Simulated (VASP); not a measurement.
# ThCo at 2 levels of theory: results, times and hardware

The system is a crystal of composition ThCo. A run at the r²SCAN level (2 atoms, 10×10×10 k mesh) finished in 10 min in VASP, with 1 MPI rank on an AMD EPYC (Zen 3).

Cell: 2 atoms, space group Pm-3m, edges of 3.459 Å, angles of 90°, 20.70 Å³ per atom. Single points with populations, computed with VASP 6.6.1. Settings: a 10×10×10 k mesh; spin-polarised.

| Method | Basis | Gap (eV) | Pressure (GPa) | Wall time | Hardware |
| --- | --- | --- | --- | --- | --- |
| LDA | PAW (Co, Th), 600 eV | none | −8.0 | 99 s | 1 MPI rank, AMD EPYC (Zen 5) |
| r²SCAN | PAW (Co, Th), 800 eV | none | −1.4 | 10 min | 1 MPI rank, AMD EPYC (Zen 3) |

No ratio is drawn from the two times, since the runs differ in hardware and settings. The time of r²SCAN includes a first step with PBE, which took 3.0 min.

Each step of the r²SCAN run was launched with `mpirun -np 1 vasp_std > vasp.out`.

Each time is the wall time of a single run on a host shared with other jobs, which makes it rough. Some runs may not have reached the lowest state. The results hold for the settings shown, and need not be converged.
